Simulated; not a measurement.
# Timings for C4H6F4: RPBE and revPBE0

C4H6F4 (SMILES FCC(F)C(F)CF) has 14 atoms, and is taken here as neutral and with spin multiplicity 3, which need not be its ground state. A run at the revPBE0-D4/6-31++G** level (180 basis functions) finished in 70 s, on 2 threads of an AMD EPYC 7R13 (Zen 3). Every run below took under five minutes.

Neighbour distances: C–F 1.38 Å, C–C 1.51 Å, C–H 1.09 to 1.10 Å. Single points, computed with an electronic-structure code.
- RPBE (aug-cc-pVTZ, 506 functions; unrestricted): 33 s on one NVIDIA H100 GPU and 2 threads of an AMD EPYC 7R13 (Zen 3); energy −555.29585 hartree
- revPBE0-D4 (6-31++G**, 180 functions; restricted open-shell; also forces): 70 s on 2 threads of an AMD EPYC 7R13 (Zen 3); energy −554.87634 hartree, dipole 4.59 D

No cost ratio is given, since the runs differ in hardware and settings.

The revPBE0-D4/6-31++G** run was launched with `dft run in.yaml --threads 2 --pin off --events-out ev --progress --plain --max-ram 32768MiB --backend cpu`.

Times are wall-clock times, each measured once on a shared host, where other jobs can slow it. Other jobs may have used the GPU too. The times of the program are those of a development build of December 2026. Unless noted, its times include a search for a lower state from other starts. The results hold for the settings shown, and need not be converged.
